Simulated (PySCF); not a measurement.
# The cost of calculations on C5H7ClO2

C5H7ClO2 (SMILES CC=C(Cl)C(=O)OC) has 15 atoms, and is taken here as neutral and with spin multiplicity 1. A TDDFT calculation at the PBE0/def2-SVPD level (229 basis functions) took 37 s in PySCF, on 1 thread of an Arm Neoverse V1. Every run below took under five minutes.

Neighbour distances: C–Cl 1.73 Å, C–O 1.21 to 1.42 Å, C–C 1.34 to 1.48 Å, C–H 1.08 to 1.09 Å. TDDFT calculation with polarisability, computed with PySCF 2.14.0 (with in-house routines). Settings: def2-SVPD (229 functions); density fitting. PBE0 (6 singlets and 2 triplets) took 37 s on 1 thread of an Arm Neoverse V1. Result: lowest singlet excitation 4.81 eV, HOMO–LUMO gap 5.88 eV.

Another geometry was used too. Neighbour distances: C–Cl 1.73 Å, C–O 1.21 to 1.42 Å, C–C 1.33 to 1.48 Å, C–H 1.08 to 1.09 Å. NMR calculation, run with PySCF 2.14.0 (with in-house routines). Settings: IGLO-II (231 functions); density fitting. BP86 took 1.8 min on 1 thread of an Intel Xeon at 2.5 GHz. Result: mean C shielding 81.4 ppm, mean H shielding 28.46 ppm, HOMO–LUMO gap 3.98 eV.

Each time is the wall time of a single run on a host shared with other jobs, which makes it rough. Results belong to these settings; their convergence is not shown here.
